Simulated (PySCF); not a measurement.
# C2HN3: results and run times by method

C2HN3 has 6 atoms, and is taken here with a charge of +1 and with spin multiplicity 2. A run at the B3LYP-D3(BJ)/def2-TZVP level (161 basis functions) took 16 s in PySCF, on 1 thread of an Arm Neoverse N1. Every run below took under a minute.

Neighbour distances: N–N 1.30 Å, C–N 1.26 to 1.47 Å, C–C 1.81 Å, C–H 1.10 Å. Single points, computed with PySCF 2.14.0 (with in-house routines). Settings: unrestricted; density fitting.
- LDA (def2-SVP, 75 functions): 4.9 s on 1 thread of an Arm Neoverse N1; energy −238.31811 hartree
- B3LYP-D3(BJ) (def2-TZVP, 161 functions): 16 s on 1 thread of an Arm Neoverse N1; energy −240.58385 hartree
- PBE0-D3(BJ) (def2-TZVP, 161 functions): 8.9 s on 1 thread of an Arm Neoverse V1; energy −240.31290 hartree
- TPSSh-D3(BJ) (def2-TZVP, 161 functions): 21 s on 1 thread of an Arm Neoverse V1; energy −240.60684 hartree

No ratio to LDA/def2-SVP is drawn for B3LYP-D3(BJ)/def2-TZVP, PBE0-D3(BJ)/def2-TZVP or TPSSh-D3(BJ)/def2-TZVP, since the runs differ in hardware or settings.

Times are wall-clock times, each measured once on a shared host, where other jobs can slow it. The results hold for the settings shown, and need not be converged.
